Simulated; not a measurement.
# How long does PBE0 take for CH2I2?

CH2I2 has 5 atoms, and is taken here with a charge of −1 and with spin multiplicity 2. A run at the PBE0/def2-TZVPD level (173 basis functions) needed 8.1 s, on 1 thread of an Arm Neoverse V2. Every run below took under a minute.

Neighbour distances: C–I 2.16 Å, C–H 1.10 Å. Single point, run with an electronic-structure code. Settings: def2-TZVPD (173 functions); unrestricted; no search from other starts; core potential. PBE0 took 8.1 s on 1 thread of an Arm Neoverse V2. Result: energy −634.73126 hartree.

Another geometry was used too. Neighbour distances: C–I 2.12 Å, C–H 1.08 Å. Single point, computed with an electronic-structure code. Settings: def2-TZVPP (159 functions); unrestricted; core potential. ωB97M-V took 23 s on 1 thread of an Intel Xeon Platinum 8488C (Sapphire Rapids). Result: energy −634.67403 hartree.

The PBE0/def2-TZVPD run was launched with `dft run input.yaml --threads 1 --pin off --max-ram 2610MiB --events-out events.jsonl --progress --plain --runs-dir runs`.

Times are wall-clock times, each measured once on a host shared with other jobs, which makes it rough. The program was a development build of December 2026, and later builds may differ in speed. Unless noted, its times include a search for a lower state from other starts. Results belong to these settings; their convergence is not shown here.
